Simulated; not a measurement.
# SnTe2 at 11 levels of theory: results, times and hardware

SnTe2 has 3 atoms, and is taken here with a charge of −1 and with spin multiplicity 4, which need not be its ground state. A run at the CCSD(T)/def2-SVPD level (102 basis functions) took 18 s, on 4 threads of an Arm Neoverse V2, building on an earlier run.

Neighbour distances: Te–Te 3.24 Å, Sn–Te 2.91 Å. Single points, computed with an electronic-structure code. Settings: unrestricted; no search from other starts. Each one ran with 4 threads of an Arm Neoverse V2.

| Method | Basis | Energy (hartree) | Correlation energy (hartree) | Wall time | Notes |
| --- | --- | --- | --- | --- | --- |
| PBE-D4 | def2-TZVPD (174 functions) | −750.47171 | – | 3.1 s | core potential; started from an earlier run |
| B97M-V | def2-TZVPD (174 functions) | −750.43968 | – | 12 s | core potential; started from an earlier run |
| r²SCAN-D4 | def2-TZVPD (174 functions) | −750.76852 | – | 6.5 s | core potential; started from an earlier run |
| HF | STO-3G (81 functions) | −19057.50943 | – | 5.0 s |  |
| HSE06-D4 | def2-TZVPD (174 functions) | −750.50268 | – | 5.5 s | core potential; started from an earlier run |
| LC-ωPBE | def2-TZVPD (174 functions) | −750.53824 | – | 20 s | core potential; started from an earlier run |
| PBE0-D4 | def2-TZVPD (174 functions) | −750.50618 | – | 5.5 s | core potential; started from an earlier run |
| B2PLYP | def2-TZVPD (174 functions) | −749.91079 | – | 10 s | 12 frozen orbitals; core potential; started from an earlier run |
| MP2 | def2-TZVPD (174 functions) | −748.67115 | −1.19816 | 6.5 s | 12 frozen orbitals; core potential; started from an earlier run |
| RPA@PBE | def2-TZVPD (174 functions) | −748.98776 | −1.56666 | 7.5 s | 12 frozen orbitals; core potential; started from an earlier run |
| CCSD(T) | def2-SVPD (102 functions) | −747.81416 | −0.36270 | 18 s | 12 frozen orbitals; core potential; started from an earlier run |

No ratio to PBE-D4/def2-TZVPD is drawn for the higher levels, because of different settings or a start from an earlier run. The highest filled level lies above zero in at least one run, where the extra charge is then held only by the finite basis.

The CCSD(T)/def2-SVPD run was launched with `dft run in.yaml --threads 4 --pin off --events-out ev --progress --plain --max-ram 3916MiB`.

Each time is the wall time of a single run on a host shared with other jobs, which makes it rough. The program was a development build of December 2026, and later builds may differ in speed. Results belong to these settings; their convergence is not shown here.
